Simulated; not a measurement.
# The cost of calculations on C5H5FN2

C5H5FN2 (SMILES C=Cn1cc(F)cn1) has 13 atoms, and is taken here as neutral and with spin multiplicity 1. A run at the r²SCAN-D4/def2-SVP level (137 basis functions) finished in 6.0 s, on 2 threads of an Intel Xeon at 2.5 GHz (Skylake/Cascade Lake). Every run below took under ten seconds.

Neighbour distances include: C–F 1.34 Å, N–N 1.33 Å, C–N 1.31 to 1.39 Å, C–C 1.32 to 1.40 Å. Single points, run with an electronic-structure code. Each one ran with 2 threads of an Intel Xeon at 2.5 GHz (Skylake/Cascade Lake).
- r²SCAN-D4 (def2-SVP, 137 functions; no search from other starts): 6.0 s; energy −402.31283 hartree, HOMO–LUMO gap 4.37 eV
- HF (STO-3G, 45 functions): 0.97 s; energy −395.36682 hartree

No ratio is drawn from the two times, since the runs differ in settings.

The r²SCAN-D4/def2-SVP run was launched with `dft run input.yaml --threads 2 --pin off --max-ram 5220MiB --events-out events.jsonl --progress --plain --runs-dir runs`.

Times are wall-clock times, each measured once on a host shared with other jobs, which makes it rough. The program was a development build of December 2026, and later builds may differ in speed. Unless noted, its times include a search for a lower state from other starts. The results hold for the settings shown, and need not be converged.
